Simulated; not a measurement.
# The cost of calculations on CH6BClOS

CH6BClOS has 11 atoms, and is taken here as neutral and with spin multiplicity 1. A geometry optimisation at the B3LYP-D4/def2-SVP level (108 basis functions) took 86 s, on 2 threads of an Arm Neoverse V1. Every run below took under five minutes.

Neighbour distances at the start include: B–Cl 1.79 Å, B–O 1.38 Å, B–C 1.57 Å, S–H 1.35 to 1.38 Å. No bond of normal length joins CH4BClO and H2S, which come within 2.22 Å. Geometry optimisation, computed with an electronic-structure code. Settings: def2-SVP (108 functions). B3LYP-D4 took 86 s on 2 threads of an Arm Neoverse V1. Result: energy −999.96651 hartree, dipole 2.34 D.

Neighbour distances at the start include: B–Cl 1.85 Å, B–O 1.36 Å, B–C 1.56 Å, S–H 1.36 to 1.38 Å. No bond of normal length joins CH4BClO and H2S, which come within 2.57 Å. Geometry optimisation, computed with an electronic-structure code. Settings: 6-31G* (95 functions). PBE took 76 s on 2 threads of an Arm Neoverse V1. Result: energy −999.69329 hartree, dipole 1.79 D.

The B3LYP-D4/def2-SVP run was launched with `dft run input.yaml --threads 2 --pin off --max-ram 3072MiB --backend cpu --events-out ev --progress --plain --runs-dir out`.

Each time is the wall time of a single run on a host shared with other jobs, which makes it rough. The program was a development build of December 2026, and later builds may differ in speed. Unless noted, its times include a search for a lower state from other starts. Results belong to these settings; their convergence is not shown here.
